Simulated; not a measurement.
# Timings for C4H10OSi: r²SCAN, CCSD(T) and more

C4H10OSi (SMILES CC1([SiH3])COC1) has 16 atoms, and is taken here as neutral and with spin multiplicity 1. A run at the CCSD(T)/def2-SVP level (138 basis functions) took 11 s, on 2 threads of an Intel Xeon 6975P-C (Granite Rapids). Every run below took under a minute.

Neighbour distances include: Si–C 1.90 Å, C–O 1.43 Å, C–C 1.52 to 1.55 Å, Si–H 1.49 to 1.50 Å. Single points, run with an electronic-structure code. Each one ran with 2 threads of an Intel Xeon 6975P-C (Granite Rapids).

| Method | Basis | Energy (hartree) | Correlation energy (hartree) | Wall time | Notes |
| --- | --- | --- | --- | --- | --- |
| MP2 | def2-TZVPP (337 functions) | −522.18216 | −1.04685 | 8.4 s | 10 frozen orbitals |
| CCSD(T) | def2-SVP (138 functions) | −521.71696 | −0.94572 | 11 s | 10 frozen orbitals |

No ratio is drawn from the two times, since the runs differ in settings.

Another geometry was used too. Neighbour distances include: Si–C 1.91 Å, C–O 1.43 Å, C–C 1.52 to 1.54 Å, Si–H 1.46 Å. Single point, run with an electronic-structure code. Settings: def2-SVP (138 functions); no search from other starts. r²SCAN-D4 took 1.3 s on 2 threads of an Intel Xeon 6975P-C (Granite Rapids). Result: energy −522.67746 hartree, HOMO–LUMO gap 6.11 eV.

The CCSD(T)/def2-SVP run was launched with `dft run input.yaml --threads 2 --pin off --max-ram 5220MiB --events-out events.jsonl --progress --plain --runs-dir runs`.

Times are wall-clock times, each measured once on a shared host, where other jobs can slow it. The times of the program are those of a development build of December 2026. Unless noted, its times include a search for a lower state from other starts. The results hold for the settings shown, and need not be converged.
